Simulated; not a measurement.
SnH5O at 11 levels of theory: results, times and hardware

SnH5O has 7 atoms, and is taken here as neutral and with spin multiplicity 2. A run at the CCSD(T)/def2-TZVPP level (151 basis functions) finished in 47 s, on 4 threads of an Arm Neoverse V2. Every run below took under a minute.

Neighbour distances: Sn–O 1.98 Å, Sn–H 1.72 to 1.73 Å, O–H 0.96 Å, H–H 0.75 Å. No bond of normal length joins H2 and SnH3O, which come within 2.50 Å. Single points, run with an electronic-structure code. Settings: unrestricted; core potential. Each run used 4 threads of an Arm Neoverse V2.

Method     Basis                       Energy (hartree)  Correlation energy (hartree)  Wall time  Notes
LDA        def2-TZVPP (151 functions)  −291.56608        –                             0.60 s
PBE-D4     def2-TZVPP (151 functions)  −292.41470        –                             1.1 s
B97M-V     def2-TZVPP (151 functions)  −292.48252        –                             4.6 s
r²SCAN-D4  def2-TZVPP (151 functions)  −292.54755        –                             2.1 s
B3LYP-D4   def2-TZVPP (151 functions)  −292.59440        –                             1.3 s
PBE0-D4    def2-TZVPP (151 functions)  −292.42425        –                             1.4 s
ωB97M-V    def2-TZVPP (151 functions)  −292.41215        –                             4.3 s
PBE-QIDH   def2-TZVPP (151 functions)  −292.21504        –                             2.0 s      5 frozen orbitals
MP2        def2-QZVPP (289 functions)  −291.93640        −0.82591                      4.8 s      5 frozen orbitals
RPA@PBE    def2-TZVPP (151 functions)  −291.99196        −0.93027                      2.6 s      5 frozen orbitals
CCSD(T)    def2-TZVPP (151 functions)  −291.73008        −0.62616                      47 s       5 frozen orbitals

No ratio to PBE-D4/def2-TZVPP is drawn for the higher levels, because of different settings or searches for a lower state.

The CCSD(T)/def2-TZVPP run was launched with:
    dft run in.yaml --threads 4 --pin off --events-out ev --progress --plain --max-ram 9574MiB

Each time is the wall time of a single run on a host shared with other jobs, which makes it rough. The times of the program are those of a development build of December 2026. Unless noted, its times include a search for a lower state from other starts. Results belong to these settings; their convergence is not shown here.
